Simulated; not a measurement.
# CH2CuKOSi at 3 levels of theory: results, times and hardware

CH2CuKOSi has 7 atoms, and is taken here as neutral and with spin multiplicity 1. A run at the CCSD(T)/def2-SVP level (111 basis functions) finished in 25 s, on 2 threads of an Arm Neoverse V1.

Neighbour distances include: Cu–Si 2.22 Å, K–Si 3.09 Å, K–O 2.48 Å, K–C 3.05 Å. Single points, computed with an electronic-structure code. Hardware for each run: 2 threads of an Arm Neoverse V1.
- PBE0 (def2-TZVPD, 222 functions; also forces): 14 s; energy −2643.91543 hartree, HOMO–LUMO gap 3.31 eV, dipole 5.88 D
- MP2 (def2-TZVPP, 229 functions; 17 frozen orbitals): 13 s; energy −2642.55963 hartree, correlation energy −1.56948 hartree
- CCSD(T) (def2-SVP, 111 functions; 17 frozen orbitals): 25 s; energy −2641.31281 hartree, correlation energy −0.88147 hartree

No ratio to PBE0/def2-TZVPD is drawn for MP2/def2-TZVPP or CCSD(T)/def2-SVP, since the runs differ in settings.

The CCSD(T)/def2-SVP run was launched with `dft run input.yaml --threads 2 --pin off --max-ram 4350MiB --events-out events.jsonl --progress --plain --runs-dir runs`.

Times are wall-clock times, each measured once on a host shared with other jobs, which makes it rough. The program was a development build of December 2026, and later builds may differ in speed. Unless noted, its times include a search for a lower state from other starts. The results hold for the settings shown, and need not be converged.
